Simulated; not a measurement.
# PdIn3: results and run times by method

The system is a crystal of composition PdIn3. A run at the r²SCAN level (4 atoms, 10×10×10 k mesh) finished in 21 s, on 1 thread of an Arm Neoverse V2. Every run below took under a minute.

Starting cell: 4 atoms, space group Pm-3m, edges of 4.468 Å, angles of 90°, 22.29 Å³ per atom. Relaxation of cell and atoms, run with an electronic-structure code. Settings: plane waves to 420 eV with PAW; a 10×10×10 k mesh; no spin polarisation. PBE took 39 s on 1 thread of an Intel Xeon Platinum 8488C (Sapphire Rapids). Result: relaxed volume 22.05 Å³/atom, no gap.

Another cell: 4 atoms, space group Pm-3m, edges of 4.443 Å, angles of 90°, 21.92 Å³ per atom. Single point with forces and stress, run with an electronic-structure code. Settings: plane waves to 500 eV with PAW; a 10×10×10 k mesh; no spin polarisation. r²SCAN took 21 s on 1 thread of an Arm Neoverse V2. Result: no gap, pressure −2.6 GPa.

The r²SCAN run was launched with `dft run input.yaml --threads 1 --pin off --max-ram 1331MiB --backend cpu --events-out ev --progress --plain --runs-dir out`.

Times are wall-clock times, each measured once on a shared host, where other jobs can slow it. The times of the program are those of a development build of December 2026. Results belong to these settings; their convergence is not shown here.
